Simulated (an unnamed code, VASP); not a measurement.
# As2Te3: PBEsol and r²SCAN

The system is a crystal of composition As2Te3. A relaxation of cell and atoms at the r²SCAN+rVV10 level (10 atoms, 4×4×4 k mesh) took 4.7 min in the unnamed code, on 4 threads of an Arm Neoverse V1.

Starting cell: 10 atoms, space group C2/c, edges of 6.291, 6.291 and 8.213 Å, angles of 113.5°, 113.5° and 83.8°, 27.29 Å³ per atom. Relaxation of cell and atoms, run with the unnamed code. Settings: plane waves to 500 eV with PAW; a 4×4×4 k mesh; no spin polarisation. r²SCAN+rVV10 took 4.7 min on 4 threads of an Arm Neoverse V1. Result: relaxed volume 30.98 Å³/atom, no gap.

The cell is the same as at the start above. Single point with forces, stress and fields on a grid, computed with VASP 6.6.1. Settings: plane waves to 500 eV with PAW (As, Te); a 4×4×4 k mesh; no spin polarisation; PBEsol. Result: no gap, pressure 0.1 GPa, largest force 0.055 eV/Å.

The r²SCAN+rVV10 run was launched with `dft run input.yaml --threads 4 --pin off --max-ram 4608MiB --backend cpu --events-out ev --progress --plain --runs-dir out`.

Each time is the wall time of a single run on a host shared with other jobs, which makes it rough. The times of the unnamed code are those of a development build of December 2026. Results belong to these settings; their convergence is not shown here.
